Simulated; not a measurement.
# Zr2C: results and run times by method

The system is a crystal of composition Zr2C. A run at the r²SCAN level (3 atoms, 12×12×12 k mesh) took 25 s, on 1 thread of an Arm Neoverse V1. Every run below took under a minute.

Cell: 3 atoms, space group R-3m, edges of 5.716 Å, angles of 33.9°, 17.28 Å³ per atom. Single points with forces and stress, run with an electronic-structure code. Settings: a 12×12×12 k mesh; no spin polarisation. Each one ran with 1 thread of an Arm Neoverse V1.
- PBE (plane waves to 420 eV with PAW; also bands on a path, DOS, Bader charges, populations and fields on a grid): 56 s; no gap, pressure 0.0 GPa, largest force 0.000 eV/Å
- r²SCAN (plane waves to 500 eV with PAW): 25 s; no gap, pressure 0.2 GPa, largest force 0.054 eV/Å

No ratio is drawn from the two times, since the runs differ in settings.

Starting cell: 3 atoms, space group R-3m, edges of 5.398 Å, angles of 34.9°, 15.29 Å³ per atom. Relaxation of cell and atoms, computed with an electronic-structure code. Settings: plane waves to 500 eV with PAW; a 6×6×6 k mesh; no spin polarisation. r²SCAN took 43 s on 1 thread of an Intel Xeon at 2.5 GHz (Skylake/Cascade Lake). Result: relaxed volume 17.32 Å³/atom, no gap.

The r²SCAN (single point) run was launched with `dft run input.yaml --threads 1 --pin off --max-ram 2560MiB --backend cpu --events-out ev --progress --plain --runs-dir out`.

Each time is the wall time of a single run on a shared host, where other jobs can slow it. The program was a development build of December 2026, and later builds may differ in speed. The results hold for the settings shown, and need not be converged.
